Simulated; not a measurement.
# Timings for C2H3FSi: PBE, CCSD(T) and more

C2H3FSi has 7 atoms, and is taken here as neutral and with spin multiplicity 1. A run at the CCSD(T)/def2-TZVPP level (177 basis functions) took 46 s, on 2 threads of an Arm Neoverse V2. Every run below took under a minute.

Neighbour distances: Si–C 1.76 to 1.77 Å, C–F 1.31 Å, Si–H 1.49 Å, C–H 1.09 to 1.10 Å. Single points, run with an electronic-structure code. Settings: def2-TZVPP (177 functions). Each run used 2 threads of an Arm Neoverse V2.

| Method | Energy (hartree) | Correlation energy (hartree) | HOMO–LUMO gap (eV) | Wall time | Notes |
| --- | --- | --- | --- | --- | --- |
| PBE-D4 | −466.89577 | – | – | 2.0 s |  |
| r²SCAN-D4 | −467.11690 | – | – | 4.3 s |  |
| B3LYP-D4 | −467.26384 | – | – | 2.2 s |  |
| PBE0-D4 | −466.91525 | – | 2.85 | 2.3 s |  |
| ωB97M-V | −467.14430 | – | – | 7.0 s |  |
| CCSD(T) | −466.45843 | −0.73859 | – | 46 s | 8 frozen orbitals |

With matching settings and hardware, r²SCAN-D4 took about 2.2 times as long as PBE-D4, ωB97M-V about 3.5 times and CCSD(T) about 23 times.

The CCSD(T) run was launched with `dft run in.yaml --threads 2 --pin off --events-out ev --progress --plain --max-ram 4352MiB`.

Times are wall-clock times, each measured once on a host shared with other jobs, which makes it rough. The program was a development build of December 2026, and later builds may differ in speed. Unless noted, its times include a search for a lower state from other starts. Results belong to these settings; their convergence is not shown here.
